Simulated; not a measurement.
# What PBE and B3LYP cost for CClF2

CClF2 has 4 atoms, and is taken here with a charge of +1 and with spin multiplicity 1. A run at the B3LYP-D4/def2-TZVPP level (135 basis functions) took 1.6 s, on 2 threads of an Arm Neoverse V1. Every run below took under ten seconds.

Neighbour distances: C–Cl 1.56 Å, C–F 1.22 Å. No bond of normal length joins F and CClF, which come within 1.84 Å. Single points, run with an electronic-structure code. Settings: def2-TZVPP (135 functions). Each one ran with 2 threads of an Arm Neoverse V1.

| Method | Energy (hartree) | HOMO–LUMO gap (eV) | Wall time |
| --- | --- | --- | --- |
| PBE-D4 | −697.08486 | – | 1.9 s |
| r²SCAN-D4 | −697.34640 | – | 3.4 s |
| B3LYP-D4 | −697.48009 | – | 1.6 s |
| PBE0-D4 | −697.06951 | 2.82 | 1.7 s |
| ωB97M-V | −697.35997 | – | 6.0 s |

On like hardware and at like settings, r²SCAN-D4 took about 1.8 times as long as PBE-D4, and ωB97M-V about 3.2 times.

The B3LYP-D4 run was launched with `dft run in.yaml --threads 2 --pin off --events-out ev --progress --plain --max-ram 4352MiB`.

Each time is the wall time of a single run on a shared host, where other jobs can slow it. The program was a development build of December 2026, and later builds may differ in speed. Unless noted, its times include a search for a lower state from other starts. The results hold for the settings shown, and need not be converged.
